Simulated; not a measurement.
# C2H4BN at 6 levels of theory: results, times and hardware

C2H4BN has 8 atoms, and is taken here as neutral and with spin multiplicity 1. A run at the CCSD(T)/def2-TZVPP level (180 basis functions) needed 14 s, on 2 threads of an Arm Neoverse N1.

Neighbour distances include: B–N 1.39 Å, C–C 1.34 Å, B–C 1.48 Å, N–H 1.00 Å. Single points, run with an electronic-structure code. Settings: def2-TZVPP (180 functions). Each one ran with 2 threads of an Arm Neoverse N1.
- PBE-D4: 2.5 s; energy −158.05411 hartree
- r²SCAN-D4: 4.8 s; energy −158.16685 hartree
- B3LYP-D4: 3.6 s; energy −158.27910 hartree
- PBE0-D4: 3.6 s; energy −158.07120 hartree, HOMO–LUMO gap 7.60 eV
- ωB97M-V: 11 s; energy −158.19743 hartree
- CCSD(T) (4 frozen orbitals): 14 s; energy −157.90941 hartree, correlation energy −0.66371 hartree

On like hardware and at like settings, r²SCAN-D4 took about 1.9 times as long as PBE-D4, ωB97M-V about 4.4 times and CCSD(T) about 5.4 times.

The CCSD(T) run was launched with `dft run in.yaml --threads 2 --pin off --events-out ev --progress --plain --max-ram 4352MiB`.

Times are wall-clock times, each measured once on a host shared with other jobs, which makes it rough. The program was a development build of December 2026, and later builds may differ in speed. Unless noted, its times include a search for a lower state from other starts. The results hold for the settings shown, and need not be converged.
